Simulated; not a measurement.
# Timings for Rb4OCl2: PBE and r²SCAN

The system is a crystal of composition Rb4OCl2. A run at the r²SCAN level (14 atoms, 3×3×3 k mesh) took 61 s, on 1 thread of an Arm Neoverse V2. Every run below took under five minutes.

Cell: 14 atoms, space group I-42d, edges of 8.379 Å, angles of 112.2°, 112.2° and 104.1°, 32.14 Å³ per atom. Single points with forces, stress, populations and field gradients, computed with an electronic-structure code. Settings: a 3×3×3 k mesh; no spin polarisation. Hardware for each run: 1 thread of an Arm Neoverse V2.
- PBE (plane waves to 420 eV with PAW): 27 s; gap 1.50 eV, pressure −0.1 GPa, largest force 0.036 eV/Å
- r²SCAN (plane waves to 500 eV with PAW): 61 s; gap 1.91 eV, pressure −1.0 GPa, largest force 0.051 eV/Å

No cost ratio is given, since the runs differ in settings.

The r²SCAN run was launched with `dft run input.yaml --threads 1 --pin off --max-ram 2560MiB --backend cpu --events-out ev --progress --plain --runs-dir out`.

Times are wall-clock times, each measured once on a host shared with other jobs, which makes it rough. The times of the program are those of a development build of December 2026. Gaps are read on the k mesh, which can miss the band edges. Results belong to these settings; their convergence is not shown here.
